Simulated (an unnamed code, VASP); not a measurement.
# BaTiO3: results and run times by method

The system is a crystal of composition BaTiO3. A run at the PBE0 level (5 atoms, 3×3×3 k mesh) finished in 8.2 s in the unnamed code, on 4 threads of an Arm Neoverse V1.

Cell: 5 atoms, space group R3m, edges of 4.003 Å, angles of 89.8°, 12.83 Å³ per atom. Single points with forces and stress, computed with the unnamed code. Settings: plane waves to 420 eV with PAW; no spin polarisation.
- PBE (5×5×5 mesh): 1.9 s on 2 threads of an Arm Neoverse V1; gap 2.57 eV, pressure 5.3 GPa, largest force 0.163 eV/Å
- PBE0 (3×3×3 mesh): 8.2 s on 4 threads of an Arm Neoverse V1; gap 4.97 eV, pressure 0.0 GPa, largest force 0.419 eV/Å

No cost ratio is given, since the runs differ in hardware and settings.

Another cell: 5 atoms, space group R3m, edges of 4.004 Å, angles of 89.9°, 12.84 Å³ per atom. Single points with forces, stress and field gradients, run with VASP 6.6.1. Settings: plane waves to 520 eV with PAW (Ba_sv, O, Ti_sv); an 8×8×8 k mesh; no spin polarisation. Each one ran with 1 MPI rank on an Intel Xeon 6975P-C (Granite Rapids).
- PBEsol: gap 2.27 eV, pressure 0.1 GPa, largest force 0.029 eV/Å
- r²SCAN: gap 2.70 eV, pressure 3.4 GPa, largest force 0.104 eV/Å

The gap is 0.43 eV wider with r²SCAN than with PBEsol.

The PBE0 run was launched with `dft run input.yaml --threads 4 --pin off --max-ram 10240MiB --backend cpu --events-out ev --progress --plain --runs-dir out`.

Times are wall-clock times, each measured once on a host shared with other jobs, which makes it rough. The times of the unnamed code are those of a development build of December 2026. Gaps are read on the k mesh, which can miss the band edges. The results hold for the settings shown, and need not be converged.
